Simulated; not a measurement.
# C2H4Al2: results and run times by method

C2H4Al2 (SMILES C#[C][AlH][AlH2]) has 8 atoms, and is taken here as neutral and with spin multiplicity 1. A run at the r²SCAN-D4/def2-SVP level (84 basis functions) took 2.6 s, on 2 threads of an Intel Xeon at 2.5 GHz (Skylake/Cascade Lake). Every run below took under ten seconds.

Neighbour distances include: Al–Al 2.50 Å, Al–C 1.97 Å, C–C 1.22 Å, Al–H 1.60 to 1.62 Å. Single points, computed with an electronic-structure code. Each one ran with 2 threads of an Intel Xeon at 2.5 GHz (Skylake/Cascade Lake).

| Method | Basis | Energy (hartree) | HOMO–LUMO gap (eV) | Wall time | Notes |
| --- | --- | --- | --- | --- | --- |
| r²SCAN-D4 | def2-SVP (84 functions) | −563.03224 | 2.30 | 2.6 s | no search from other starts |
| HF | STO-3G (32 functions) | −554.99943 | – | 0.42 s |  |

No ratio is drawn from the two times, since the runs differ in settings.

The r²SCAN-D4/def2-SVP run was launched with `dft run input.yaml --threads 2 --pin off --max-ram 4350MiB --events-out events.jsonl --progress --plain --runs-dir runs`.

Each time is the wall time of a single run on a host shared with other jobs, which makes it rough. The program was a development build of December 2026, and later builds may differ in speed. Unless noted, its times include a search for a lower state from other starts. Results belong to these settings; their convergence is not shown here.
